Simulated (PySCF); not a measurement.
# C8H7N: results and run times by method

C8H7N (SMILES N#CC1C=CC=CC=C1) has 16 atoms, and is taken here as neutral and with spin multiplicity 1. A TDDFT calculation at the PBE0/def2-SVPD level (236 basis functions) needed 77 s in PySCF, on 1 thread of an Arm Neoverse N1.

Neighbour distances: C–N 1.14 Å, C–C 1.34 to 1.51 Å, C–H 1.08 to 1.09 Å. TDDFT calculations with polarisability, run with PySCF 2.14.0 (with in-house routines). Settings: density fitting. Each one ran with 1 thread of an Arm Neoverse N1.
- PBE0 (def2-SVPD, 236 functions; 6 singlets and 2 triplets): 77 s; lowest singlet excitation 4.90 eV, HOMO–LUMO gap 5.69 eV
- ωB97X (6-31G-J, 136 functions; 1 singlet; Tamm–Dancoff; also fields on a grid): 39 s; lowest singlet excitation 5.57 eV, HOMO–LUMO gap 10.11 eV

No cost ratio is given, since the runs differ in settings.

Each time is the wall time of a single run on a host shared with other jobs, which makes it rough. The results hold for the settings shown, and need not be converged.
